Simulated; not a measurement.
# LiBaSbS3: results and run times by method

The system is a periodic cell of composition LiBaSbS3. A run at the r²SCAN level (48 atoms, 3×3×3 k mesh) finished in 2.7 min, on 4 threads of an Arm Neoverse V1. Every run below took under five minutes.

Starting cell: 48 atoms, space group Pbam, edges of 11.673, 12.166 and 8.780 Å, angles of 90°, 25.98 Å³ per atom. Relaxation of the atoms, run with an electronic-structure code. Further output: populations and field gradients. Settings: plane waves to 420 eV with PAW; a 3×3×3 k mesh; no spin polarisation. PBE took 3.2 min on 4 threads of an Arm Neoverse V1. Result: gap 1.92 eV.

Cell: 48 atoms, space group Pbam, edges of 11.673, 12.166 and 8.780 Å, angles of 90°, 25.98 Å³ per atom. Single point with forces, stress, populations and field gradients, run with an electronic-structure code. Settings: plane waves to 500 eV with PAW; a 3×3×3 k mesh; no spin polarisation. r²SCAN took 2.7 min on 4 threads of an Arm Neoverse V1. Result: gap 2.22 eV, pressure 0.4 GPa, largest force 0.301 eV/Å.

The r²SCAN run was launched with `dft run input.yaml --threads 4 --pin off --max-ram 8192MiB --backend cpu --events-out ev --progress --plain --runs-dir out`.

Each time is the wall time of a single run on a host shared with other jobs, which makes it rough. The program was a development build of December 2026, and later builds may differ in speed. Gaps are read on the k mesh, which can miss the band edges. Results belong to these settings; their convergence is not shown here.
